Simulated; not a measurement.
# CH6AlOSbSi at 11 levels of theory: results, times and hardware

CH6AlOSbSi (SMILES [SbH2][CH]1[O][AlH][SiH2]1) has 11 atoms, and is taken here as neutral and with spin multiplicity 1. A run at the CCSD(T)/def2-TZVPP level (280 basis functions) needed 6.6 min, on 4 threads of an Arm Neoverse V1. Every run below took under ten minutes.

Neighbour distances include: C–Sb 2.18 Å, Al–Si 2.41 Å, Al–O 1.73 Å, Si–C 1.93 Å. Single points, run with an electronic-structure code. Settings: core potential. Hardware for each run: 4 threads of an Arm Neoverse V1.

| Method | Basis | Energy (hartree) | Correlation energy (hartree) | HOMO–LUMO gap (eV) | Dipole (D) | Wall time | Notes |
| --- | --- | --- | --- | --- | --- | --- | --- |
| LDA | def2-TZVPP (280 functions) | −885.66311 | – | 3.12 | – | 2.3 s |  |
| BLYP-D4 | def2-TZVPP (280 functions) | −889.10159 | – | 3.18 | – | 3.2 s |  |
| B97M-V | def2-TZVPP (280 functions) | −889.01276 | – | 3.46 | – | 14 s |  |
| r²SCAN-D4 | def2-TZVPP (280 functions) | −889.14495 | – | 3.57 | 1.38 | 8.5 s | also forces |
| HSE06-D4 | def2-TZVPP (280 functions) | −888.79060 | – | 4.20 | – | 6.5 s |  |
| PBE0-D4 | def2-TZVPP (280 functions) | −888.81152 | – | 4.95 | – | 6.0 s |  |
| r²SCANh-D4 | def2-TZVPP (280 functions) | −889.12138 | – | 4.23 | – | 10 s |  |
| PBE-QIDH | def2-TZVPP (280 functions) | −888.40969 | – | – | – | 11 s | 16 frozen orbitals |
| MP2 | def2-QZVPP (516 functions) | −887.64024 | −1.24370 | – | – | 34 s | 16 frozen orbitals |
| RPA@PBE | def2-TZVPP (280 functions) | −887.82945 | −1.53354 | – | – | 9.5 s | 16 frozen orbitals |
| CCSD(T) | def2-TZVPP (280 functions) | −887.40560 | −1.03226 | – | – | 6.6 min | 16 frozen orbitals |

On like hardware and at like settings, PBE-QIDH/def2-TZVPP took about 4.8 times as long as LDA/def2-TZVPP, RPA@PBE/def2-TZVPP about 4.1 times and CCSD(T)/def2-TZVPP about 170 times. No ratio to LDA/def2-TZVPP is drawn for r²SCAN-D4/def2-TZVPP or MP2/def2-QZVPP, since the runs differ in settings.

The CCSD(T)/def2-TZVPP run was launched with `dft run in.yaml --threads 4 --pin off --events-out ev --progress --plain --max-ram 10444MiB`.

Each time is the wall time of a single run on a shared host, where other jobs can slow it. The program was a development build of December 2026, and later builds may differ in speed. Unless noted, its times include a search for a lower state from other starts. The results hold for the settings shown, and need not be converged.
